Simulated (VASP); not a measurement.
# The cost of calculations on Ti4N

The system is a slab of composition Ti4N. A run at the r²SCAN level (5 atoms, 9×7×1 k mesh) took 9.3 min in VASP, with 1 MPI rank on an AMD EPYC (Zen 5). Every run below took under ten minutes.

Cell: 5 atoms, edges of 2.868, 4.055 and 19.605 Å, angles of 90°. Single points with forces and stress, run with VASP 6.6.1. Settings: a 9×7×1 k mesh; no spin polarisation.
- PBEsol (plane waves to 520 eV with PAW (N, Ti_sv)): 5.4 min with 1 MPI rank on an Intel Xeon; no gap, largest force 1.513 eV/Å
- r²SCAN (plane waves to 580 eV with PAW (N, Ti_sv)): 9.3 min with 1 MPI rank on an AMD EPYC (Zen 5); no gap, largest force 1.774 eV/Å

No ratio is drawn from the two times, since the runs differ in hardware and settings. The forces show that the atoms are well away from equilibrium. The time of r²SCAN includes a first step with PBE, which took 3.0 min.

Each step of the r²SCAN run was launched with `mpirun -np 1 vasp_std > vasp.out`.

Times are wall-clock times, each measured once on a host shared with other jobs, which makes it rough. Results belong to these settings; their convergence is not shown here.
